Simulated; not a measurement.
# CH5AlO3 at 3 levels of theory: results, times and hardware

CH5AlO3 (SMILES O[CH2][Al]([OH])[OH]) has 10 atoms, and is taken here as neutral and with spin multiplicity 1. A run at the CCSD(T)/def2-SVP level (99 basis functions) needed 7.2 s, on 2 threads of an Arm Neoverse V2. Every run below took under ten seconds.

Neighbour distances include: Al–O 1.70 Å, Al–C 1.96 Å, C–O 1.42 Å, O–H 0.96 Å. Single points, run with an electronic-structure code. Each one ran with 2 threads of an Arm Neoverse V2.

| Method | Basis | Energy (hartree) | Correlation energy (hartree) | Wall time | Notes |
| --- | --- | --- | --- | --- | --- |
| MP2 | def2-TZVPP (236 functions) | −508.49379 | −0.97529 | 4.5 s | 9 frozen orbitals |
| CCSD(T) | def2-SVP (99 functions) | −507.90742 | −0.81213 | 7.2 s | 9 frozen orbitals |

No cost ratio is given, since the runs differ in settings.

Another geometry was used too. Neighbour distances include: Al–O 1.64 to 1.65 Å, Al–C 2.03 Å, C–O 1.42 Å, O–H 0.95 to 0.96 Å. Single point, run with an electronic-structure code. Settings: def2-SVP (99 functions); no search from other starts. r²SCAN-D4 took 1.7 s on 2 threads of an Arm Neoverse V2. Result: energy −508.85377 hartree, HOMO–LUMO gap 5.00 eV.

The CCSD(T)/def2-SVP run was launched with `dft run input.yaml --threads 2 --pin off --max-ram 5220MiB --events-out events.jsonl --progress --plain --runs-dir runs`.

Each time is the wall time of a single run on a shared host, where other jobs can slow it. The times of the program are those of a development build of December 2026. Unless noted, its times include a search for a lower state from other starts. Results belong to these settings; their convergence is not shown here.
